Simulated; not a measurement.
# How long does CCSD(T) take for C2H10AlNSi?

C2H10AlNSi (SMILES CC[N]([AlH2])[SiH3]) has 15 atoms, and is taken here as neutral and with spin multiplicity 1. A run at the CCSD(T)/def2-TZVPP level (317 basis functions) took 19 min, on 4 threads of an Arm Neoverse V1.

Neighbour distances include: Si–N 1.73 Å, Al–N 1.79 Å, C–N 1.47 Å, C–C 1.52 Å. Single points, computed with an electronic-structure code. Each one ran with 4 threads of an Arm Neoverse V1.

| Method | Basis | Energy (hartree) | Correlation energy (hartree) | HOMO–LUMO gap (eV) | Dipole (D) | Wall time | Notes |
| --- | --- | --- | --- | --- | --- | --- | --- |
| LDA | def2-TZVPP (317 functions) | −665.53711 | – | 4.18 | – | 1.9 s |  |
| revPBE-D4 | def2-TZVPP (317 functions) | −668.87416 | – | 4.32 | – | 3.1 s |  |
| B97M-V | def2-TZVPP (317 functions) | −668.87094 | – | 4.73 | – | 15 s |  |
| r²SCAN-D4 | def2-TZVPP (317 functions) | −668.86632 | – | 4.83 | 1.07 | 7.5 s | also forces |
| HSE06-D4 | def2-TZVPP (317 functions) | −668.58311 | – | 5.48 | – | 6.5 s |  |
| PBE0-D4 | def2-TZVPP (317 functions) | −668.60515 | – | 6.24 | – | 5.5 s |  |
| ωB97X-V | def2-TZVPP (317 functions) | −668.88077 | – | 10.45 | – | 14 s |  |
| PBE-QIDH | def2-TZVPP (317 functions) | −668.40849 | – | – | – | 11 s | 13 frozen orbitals |
| MP2 | def2-QZVPP (611 functions) | −667.81728 | −0.82816 | – | – | 57 s | 13 frozen orbitals |
| RPA@PBE | def2-TZVPP (317 functions) | −668.27298 | −1.37118 | – | – | 14 s | 13 frozen orbitals |
| CCSD(T) | def2-TZVPP (317 functions) | −667.83597 | −0.87024 | – | – | 19 min | 13 frozen orbitals |

On like hardware and at like settings, PBE-QIDH/def2-TZVPP took about 5.6 times as long as LDA/def2-TZVPP, RPA@PBE/def2-TZVPP about 7.2 times and CCSD(T)/def2-TZVPP about 580 times. No ratio to LDA/def2-TZVPP is drawn for r²SCAN-D4/def2-TZVPP or MP2/def2-QZVPP, since the runs differ in settings.

The CCSD(T)/def2-TZVPP run was launched with `dft run in.yaml --threads 4 --pin off --events-out ev --progress --plain --max-ram 10444MiB`.

Times are wall-clock times, each measured once on a shared host, where other jobs can slow it. The program was a development build of December 2026, and later builds may differ in speed. Unless noted, its times include a search for a lower state from other starts. Results belong to these settings; their convergence is not shown here.
